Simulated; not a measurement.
# Timings for BSi2H2F: HF and r²SCAN

BSi2H2F has 6 atoms, and is taken here as neutral and with spin multiplicity 1. A run at the r²SCAN-D4/def2-SVP level (74 basis functions) needed 1.4 s, on 1 thread of an Intel Xeon Platinum 8488C (Sapphire Rapids).

Neighbour distances: B–Si 1.80 to 1.88 Å, Si–H 1.47 Å, B–H 1.26 Å. No bond of normal length joins BSi2H2 and F, which come within 1.50 Å. Single points, computed with an electronic-structure code. Hardware for each run: 1 thread of an Intel Xeon Platinum 8488C (Sapphire Rapids).

| Method | Basis | Energy (hartree) | HOMO–LUMO gap (eV) | Wall time | Notes |
| --- | --- | --- | --- | --- | --- |
| r²SCAN-D4 | def2-SVP (74 functions) | −704.23491 | 1.10 | 1.4 s | no search from other starts |
| HF | STO-3G (30 functions) | −694.30319 | – | 0.36 s |  |

No cost ratio is given, since the runs differ in settings.

The r²SCAN-D4/def2-SVP run was launched with `dft run input.yaml --threads 1 --pin off --max-ram 2610MiB --events-out events.jsonl --progress --plain --runs-dir runs`.

Times are wall-clock times, each measured once on a shared host, where other jobs can slow it. The program was a development build of December 2026, and later builds may differ in speed. Unless noted, its times include a search for a lower state from other starts. Results belong to these settings; their convergence is not shown here.
